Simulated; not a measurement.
AlSnSiNH6 at 3 levels of theory: results, times and hardware

AlSnSiNH6 has 10 atoms, and is taken here as neutral and with spin multiplicity 1. A run at the CCSD(T)/def2-SVP level (106 basis functions) finished in 6.3 s, on 2 threads of an Intel Xeon 6975P-C (Granite Rapids). Every run below took under ten seconds.

Neighbour distances include: Sn–N 2.11 Å, Si–N 1.76 Å, Al–N 1.81 Å, Sn–H 1.81 Å. Single points, computed with an electronic-structure code. Settings: core potential. Each one ran with 2 threads of an Intel Xeon 6975P-C (Granite Rapids).

Method   Basis                       Energy (hartree)  Correlation energy (hartree)  HOMO–LUMO gap (eV)  Dipole (D)  Wall time  Notes
PBE0     def2-TZVPD (233 functions)  −804.35147        –                             4.16                1.49        6.6 s      also forces
MP2      def2-TZVPP (249 functions)  −802.96351        −0.73558                      –                   –           5.7 s      15 frozen orbitals
CCSD(T)  def2-SVP (106 functions)    −802.46826        −0.50426                      –                   –           6.3 s      15 frozen orbitals

No ratio to PBE0/def2-TZVPD is drawn for MP2/def2-TZVPP or CCSD(T)/def2-SVP, since the runs differ in settings.

The CCSD(T)/def2-SVP run was launched with:
    dft run input.yaml --threads 2 --pin off --max-ram 4350MiB --events-out events.jsonl --progress --plain --runs-dir runs

Times are wall-clock times, each measured once on a host shared with other jobs, which makes it rough. The program was a development build of December 2026, and later builds may differ in speed. Unless noted, its times include a search for a lower state from other starts. Results belong to these settings; their convergence is not shown here.
